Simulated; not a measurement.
# What r²SCAN and HSE06 cost for AgSi63

The system is a supercell of composition AgSi63. A run at the HSE06 level (64 atoms, 1×1×1 shifted k mesh) took 38 s, on one NVIDIA GB300 GPU and 8 threads of an Arm Neoverse V2. Every run below took under a minute.

Cell: 64 atoms, edges of 10.866 Å, angles of 90°, 20.04 Å³ per atom. Single points with forces, populations and analysis of states, run with an electronic-structure code. Settings: a 1×1×1 shifted k mesh; spin-polarised; symmetry off. Each one ran with one NVIDIA GB300 GPU and 8 threads of an Arm Neoverse V2.
- r²SCAN (plane waves to 500 eV with PAW): 8.3 s; gap 0.26 eV, largest force 0.184 eV/Å, net moment 1.00 μB
- HSE06 (plane waves to 420 eV with PAW): 38 s; largest force 0.311 eV/Å

No cost ratio is given, since the runs differ in settings. At one k point in this cell, the results of HSE06 may be off.

The HSE06 run was launched with `dft run in.yaml --threads 8 --pin off --max-ram 118750MiB --runs-dir r --events-out ev --progress --plain --backend cuda --devices 0,`.

Each time is the wall time of a single run on a shared host, where other jobs can slow it. Other jobs may have used the GPU too. The times of the program are those of a development build of December 2026. With spin, its times can include a search for a lower state. Gaps lie between the cell's highest filled and lowest empty level on the k mesh. The results hold for the settings shown, and need not be converged.
